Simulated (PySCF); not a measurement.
# What BP86 and ωB97X-D cost for C4H7FS

C4H7FS (SMILES CSC(C)=CF) has 13 atoms, and is taken here as neutral and with spin multiplicity 1. An NMR calculation at the ωB97X-D/pcSseg-1 level (144 basis functions) took 46 s in PySCF, on 1 thread of an Intel Xeon at 2.5 GHz.

Neighbour distances: C–S 1.77 to 1.81 Å, C–F 1.33 Å, C–C 1.34 to 1.49 Å, C–H 1.09 to 1.10 Å. NMR calculations, run with PySCF 2.14.0 (with in-house routines). Settings: pcSseg-1 (144 functions); density fitting. Each one ran with 1 thread of an Intel Xeon at 2.5 GHz.
- BP86: 45 s; mean C shielding 100.5 ppm, mean H shielding 28.51 ppm, HOMO–LUMO gap 4.39 eV
- ωB97X-D (continuum solvent, chloroform): 46 s; mean C shielding 104.8 ppm, mean H shielding 28.58 ppm, HOMO–LUMO gap 10.30 eV

No ratio is drawn from the two times, since the runs differ in settings.

Each time is the wall time of a single run on a shared host, where other jobs can slow it. Results belong to these settings; their convergence is not shown here.
